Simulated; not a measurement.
# The cost of calculations on C5H11BO

C5H11BO (SMILES BC1CCC(C)O1) has 18 atoms, and is taken here as neutral and with spin multiplicity 1. A run at the CCSD(T)/def2-SVP level (153 basis functions) finished in 2.4 min, on 2 threads of an Arm Neoverse N1. Every run below took under five minutes.

Neighbour distances include: C–O 1.43 Å, C–C 1.52 to 1.55 Å, B–C 1.56 Å, C–H 1.10 to 1.11 Å. Single points, run with an electronic-structure code. Each run used 2 threads of an Arm Neoverse N1.
- MP2 (def2-TZVPP, 371 functions; 7 frozen orbitals): 34 s; energy −296.55732 hartree, correlation energy −1.18713 hartree
- CCSD(T) (def2-SVP, 153 functions; 7 frozen orbitals): 2.4 min; energy −296.11514 hartree, correlation energy −1.07373 hartree

No cost ratio is given, since the runs differ in settings.

Another geometry was used too. Neighbour distances include: C–O 1.42 to 1.43 Å, C–C 1.53 to 1.54 Å, B–C 1.57 Å, C–H 1.09 to 1.11 Å. Single point, computed with an electronic-structure code. Settings: def2-SVP (153 functions); no search from other starts. r²SCAN-D4 took 7.5 s on 2 threads of an Arm Neoverse N1. Result: energy −296.78792 hartree, HOMO–LUMO gap 3.66 eV.

The CCSD(T)/def2-SVP run was launched with `dft run input.yaml --threads 2 --pin off --max-ram 5220MiB --events-out events.jsonl --progress --plain --runs-dir runs`.

Times are wall-clock times, each measured once on a host shared with other jobs, which makes it rough. The program was a development build of December 2026, and later builds may differ in speed. Unless noted, its times include a search for a lower state from other starts. Results belong to these settings; their convergence is not shown here.
